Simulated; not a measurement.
# Timings for SbH2: PBE, CCSDT(Q) and more

SbH2 has 3 atoms, and is taken here with a charge of −1 and with spin multiplicity 5, which need not be its ground state. A run at the CCSDT(Q)/def2-SVPD level (48 basis functions) finished in 20 s, on 1 thread of an Arm Neoverse V1. Every run below took under a minute.

Neighbour distances: Sb–H 2.11 Å. Single points, run with an electronic-structure code. Settings: core potential. Each one ran with 1 thread of an Arm Neoverse V1.

| Method | Basis | Energy (hartree) | Correlation energy (hartree) | Wall time | Notes |
| --- | --- | --- | --- | --- | --- |
| PBE | def2-SVPD (48 functions) | −241.23161 | – | 3.3 s | unrestricted |
| r²SCAN | def2-SVPD (48 functions) | −241.33257 | – | 11 s | unrestricted |
| HF | def2-SVPD (48 functions) | −240.22285 | – | 1.4 s | unrestricted |
| HSE06 | def2-SVPD (48 functions) | −241.23930 | – | 7.0 s | unrestricted |
| PBE0 | def2-SVPD (48 functions) | −241.24054 | – | 7.5 s | unrestricted |
| ωB97M-V | def2-SVPD (48 functions) | −241.17300 | – | 19 s | unrestricted |
| B2PLYP | def2-SVPD (48 functions) | −240.93841 | – | 11 s | 9 frozen orbitals; unrestricted |
| MP2 | def2-SVPD (48 functions) | −240.30527 | −0.08242 | 3.0 s | 9 frozen orbitals; unrestricted; also forces |
| RPA@PBE | def2-SVPD (48 functions) | −240.40722 | −0.20608 | 5.5 s | 9 frozen orbitals; unrestricted |
| MRCISD+Q(6,8) | def2-SVP (36 functions) | −240.30386 | – | 7.5 s | frozen core; restricted open-shell |
| CCSD | def2-SVPD (48 functions) | −240.33494 | −0.11210 | 6.0 s | 9 frozen orbitals; unrestricted |
| CCSD(T) | def2-SVPD (48 functions) | −240.33909 | −0.11624 | 7.0 s | 9 frozen orbitals; unrestricted |
| CCSD(T) | def2-TZVPD (74 functions) | −240.37703 | −0.13324 | 22 s | 9 frozen orbitals; unrestricted; also forces |
| CCSDT(Q) | def2-SVPD (48 functions) | −240.34057 | −0.11772 | 20 s | 9 frozen orbitals; unrestricted |

No ratio to PBE/def2-SVPD is drawn for the higher levels, because of different settings or searches for a lower state. The highest filled level lies above zero in at least one run, where the extra charge is then held only by the finite basis. CCSDT(Q)/def2-SVPD lies 1.48 millihartree below CCSD(T)/def2-SVPD.

The CCSDT(Q)/def2-SVPD run was launched with `dft run in.yaml --threads 1 --pin off --events-out ev --progress --plain --max-ram 2393MiB`.

Each time is the wall time of a single run on a shared host, where other jobs can slow it. The times of the program are those of a development build of December 2026. Unless noted, its times include a search for a lower state from other starts. Results belong to these settings; their convergence is not shown here.
